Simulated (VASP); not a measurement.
# Timings for InB2As3: PBE and r²SCAN

The system is a crystal of composition InB2As3. A run at the r²SCAN level (6 atoms, 7×7×11 k mesh) took 5.8 min in VASP, with 1 MPI rank on an AMD EPYC (Zen 5).

Starting cell: 6 atoms, space group P6/mmm, edges of 5.837, 5.837 and 3.643 Å, angles of 90°, 90° and 120°, 17.91 Å³ per atom. Relaxation of cell and atoms, computed with VASP 6.6.1. Settings: plane waves to 500 eV with PAW (As, B, In_d); a 6×6×10 k mesh; no spin polarisation. PBE took 18 min with 1 MPI rank on an Intel Xeon Platinum 8481C (Sapphire Rapids). Result: relaxed volume 16.56 Å³/atom, no gap.

Another cell: 6 atoms, space group P6/mmm, edges of 5.885, 5.885 and 3.185 Å, angles of 90°, 90° and 120°, 15.92 Å³ per atom. Single point with forces and stress, run with VASP 6.6.1. Settings: plane waves to 550 eV with PAW (As, B, In_d); a 7×7×11 k mesh; no spin polarisation. r²SCAN took 5.8 min with 1 MPI rank on an AMD EPYC (Zen 5). Result: no gap, pressure 1.9 GPa.

The time of r²SCAN includes a first step with PBE, which took 82 s.

Each step of the r²SCAN run was launched with `mpirun -np 1 vasp_std > vasp.out`.

Times are wall-clock times, each measured once on a shared host, where other jobs can slow it. The results hold for the settings shown, and need not be converged.
